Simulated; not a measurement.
# The cost of calculations on AlSe3

AlSe3 has 4 atoms, and is taken here as neutral and with spin multiplicity 2. A run at the CCSD(T)/def2-SVP level (114 basis functions) needed 4.6 s, on one NVIDIA H100 GPU and 2 threads of an AMD EPYC 7R13 (Zen 3), building on an earlier run.

Neighbour distances: Se–Se 2.41 Å, Al–Se 2.20 to 2.38 Å. Single points, computed with an electronic-structure code. Settings: unrestricted; no search from other starts.

| Method | Basis | Energy (hartree) | Correlation energy (hartree) | Dipole (D) | Wall time | Hardware | Notes |
| --- | --- | --- | --- | --- | --- | --- | --- |
| PBE-D4 | def2-TZVP (181 functions) | −7445.99819 | – | – | 6.0 s | 2 threads, AMD EPYC 7R13 (Zen 3) | started from an earlier run |
| r²SCAN-D4 | def2-TZVP (181 functions) | −7447.14168 | – | – | 13 s | 2 threads, AMD EPYC 7R13 (Zen 3) | started from an earlier run |
| HF | 6-31G (94 functions) | −7440.38201 | – | – | 5.5 s | 2 threads, AMD EPYC 7R13 (Zen 3) |  |
| B3LYP-D4 | 6-31G (94 functions) | −7446.16116 | – | – | 4.7 s | 2 threads, AMD EPYC 7R13 (Zen 3) |  |
| BHLYP-D4 | def2-TZVP (181 functions) | −7447.15518 | – | – | 21 s | 2 threads, AMD EPYC 7R13 (Zen 3) | started from an earlier run |
| PBE0-D4 | def2-TZVP (181 functions) | −7446.23364 | – | 2.68 | 17 s | 2 threads, AMD EPYC 7R13 (Zen 3) | started from an earlier run; also forces |
| B2PLYP | def2-TZVP (181 functions) | −7445.93834 | – | – | 18 s | 2 threads, AMD EPYC 7R13 (Zen 3) | 32 frozen orbitals; started from an earlier run |
| MP2 | def2-TZVP (181 functions) | −7442.39460 | −0.85047 | – | 13 s | 2 threads, AMD EPYC 7R13 (Zen 3) | 32 frozen orbitals; started from an earlier run |
| RPA@PBE | def2-TZVP (181 functions) | −7442.76671 | −1.30674 | – | 9.0 s | 2 threads, AMD EPYC 7R13 (Zen 3) | 32 frozen orbitals; started from an earlier run |
| CCSD(T) | def2-SVP (114 functions) | −7441.33356 | −0.77015 | – | 4.6 s | 1 × NVIDIA H100 + 2 threads, AMD EPYC 7R13 (Zen 3) | 32 frozen orbitals; started from an earlier run |

At the same numerical settings on the same kind of machine, B3LYP-D4/6-31G took about 0.85 times as long as HF/6-31G. A ratio under one can come from fewer iterations or a quieter host. No ratio to HF/6-31G is drawn for the other higher levels, since the runs differ in hardware or settings.

The CCSD(T)/def2-SVP run was launched with `dft run in.yaml --threads 2 --pin off --events-out ev --progress --plain --max-ram 31744MiB --backend cuda --devices 0, --max-vram 18GiB`.

Times are wall-clock times, each measured once on a host shared with other jobs, which makes it rough. Other jobs may have used the GPU too. The program was a development build of December 2026, and later builds may differ in speed. The results hold for the settings shown, and need not be converged.
